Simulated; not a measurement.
# How long does CCSD(T) take for C2H6GeO2S?

C2H6GeO2S (SMILES C1OC[S][GeH2][O]1) has 12 atoms, and is taken here as neutral and with spin multiplicity 1. A run at the CCSD(T)/def2-SVP level (136 basis functions) needed 12 s, on 4 threads of an Intel Xeon Platinum 8375C (Ice Lake). Every run below took under a minute.

Neighbour distances include: Ge–S 2.23 Å, Ge–O 1.80 Å, C–S 1.88 Å, C–O 1.39 to 1.41 Å. Single points, run with an electronic-structure code. Hardware for each run: 4 threads of an Intel Xeon Platinum 8375C (Ice Lake).
- MP2 (def2-TZVPP, 298 functions; 18 frozen orbitals): 5.1 s; energy −2703.21030 hartree, correlation energy −1.23213 hartree
- CCSD(T) (def2-SVP, 136 functions; 18 frozen orbitals): 12 s; energy −2702.36918 hartree, correlation energy −1.06945 hartree

No ratio is drawn from the two times, since the runs differ in settings.

Another geometry was used too. Neighbour distances include: Ge–S 2.21 Å, Ge–O 1.77 Å, C–S 1.86 Å, C–O 1.38 to 1.40 Å. Single point, run with an electronic-structure code. Settings: def2-SVP (136 functions); no search from other starts. r²SCAN-D4 took 1.2 s on 4 threads of an Intel Xeon Platinum 8375C (Ice Lake). Result: energy −2704.76965 hartree.

The CCSD(T)/def2-SVP run was launched with `dft run input.yaml --threads 4 --pin off --max-ram 7830MiB --events-out events.jsonl --progress --plain --runs-dir runs`.

Times are wall-clock times, each measured once on a shared host, where other jobs can slow it. The program was a development build of December 2026, and later builds may differ in speed. Unless noted, its times include a search for a lower state from other starts. Results belong to these settings; their convergence is not shown here.
